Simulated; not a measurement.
# CrS3O: results and run times by method

CrS3O has 5 atoms, and is taken here with a charge of −2 and with spin multiplicity 1. A run at the RPA@PBE/def2-TZVPD level (226 basis functions) finished in 5.5 s, on 4 threads of an Arm Neoverse V2, building on an earlier run.

Neighbour distances: Cr–S 2.12 Å, Cr–O 1.59 Å. Single points, run with an electronic-structure code. Settings: no search from other starts. Each run used 4 threads of an Arm Neoverse V2.

| Method | Basis | Energy (hartree) | Correlation energy (hartree) | HOMO–LUMO gap (eV) | Wall time | Notes |
| --- | --- | --- | --- | --- | --- | --- |
| LDA | def2-TZVPD (226 functions) | −2307.69297 | – | 1.39 | 1.4 s | started from an earlier run |
| PBE-D4 | def2-TZVPD (226 functions) | −2313.73607 | – | 1.43 | 2.3 s | started from an earlier run |
| B97M-V | def2-TZVPD (226 functions) | −2313.90641 | – | 1.62 | 11 s | started from an earlier run |
| r²SCAN-D4 | def2-TZVPD (226 functions) | −2314.37182 | – | 1.59 | 5.5 s | started from an earlier run |
| HF | STO-3G (50 functions) | −2285.28334 | – | 10.35 | 0.25 s |  |
| PBE0-D4 | def2-TZVPD (226 functions) | −2313.73627 | – | 2.94 | 4.1 s | started from an earlier run |
| r²SCAN0-D4 | def2-TZVPD (226 functions) | −2314.22094 | – | 3.10 | 7.5 s | started from an earlier run |
| ωB97M-V | def2-TZVPD (226 functions) | −2314.26490 | – | 5.48 | 14 s | started from an earlier run |
| B2PLYP | def2-TZVPD (226 functions) | −2313.94084 | – | – | 7.0 s | 21 frozen orbitals; started from an earlier run |
| MP2 | def2-TZVPD (226 functions) | −2312.23473 | −1.64196 | – | 23 s | 21 frozen orbitals; started from an earlier run |
| RPA@PBE | def2-TZVPD (226 functions) | −2312.64772 | −2.17771 | – | 5.5 s | 21 frozen orbitals; started from an earlier run |

No ratio to PBE-D4/def2-TZVPD is drawn for the higher levels, because of a start from an earlier run. The highest filled level lies above zero in at least one run, where the extra charge is then held only by the finite basis.

The RPA@PBE/def2-TZVPD run was launched with `dft run in.yaml --threads 4 --pin off --events-out ev --progress --plain --max-ram 3916MiB`.

Each time is the wall time of a single run on a host shared with other jobs, which makes it rough. The times of the program are those of a development build of December 2026. The results hold for the settings shown, and need not be converged.
